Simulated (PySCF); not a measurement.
# Timings for C5H14BN: BHandHLYP and PBE0

C5H14BN (SMILES CNBC(C)(C)C) has 21 atoms, and is taken here as neutral and with spin multiplicity 1. A TDDFT calculation at the PBE0/def2-SVPD level (252 basis functions) took 47 s in PySCF, on 1 thread of an Arm Neoverse V2. Every run below took under a minute.

Neighbour distances include: C–N 1.44 Å, B–N 1.38 Å, C–C 1.53 to 1.54 Å, B–C 1.61 Å. TDDFT calculations with polarisability, computed with PySCF 2.14.0 (with in-house routines). Settings: density fitting. Each one ran with 1 thread of an Arm Neoverse V2.
- BHandHLYP (cc-pVDZ, 168 functions; 3 singlets and 2 triplets; continuum solvent, water): 25 s; lowest singlet excitation 7.29 eV, HOMO–LUMO gap 10.50 eV
- PBE0 (def2-SVPD, 252 functions; 6 singlets and 2 triplets): 47 s; lowest singlet excitation 6.64 eV, HOMO–LUMO gap 8.12 eV

No ratio is drawn from the two times, since the runs differ in settings.

Each time is the wall time of a single run on a shared host, where other jobs can slow it. The results hold for the settings shown, and need not be converged.
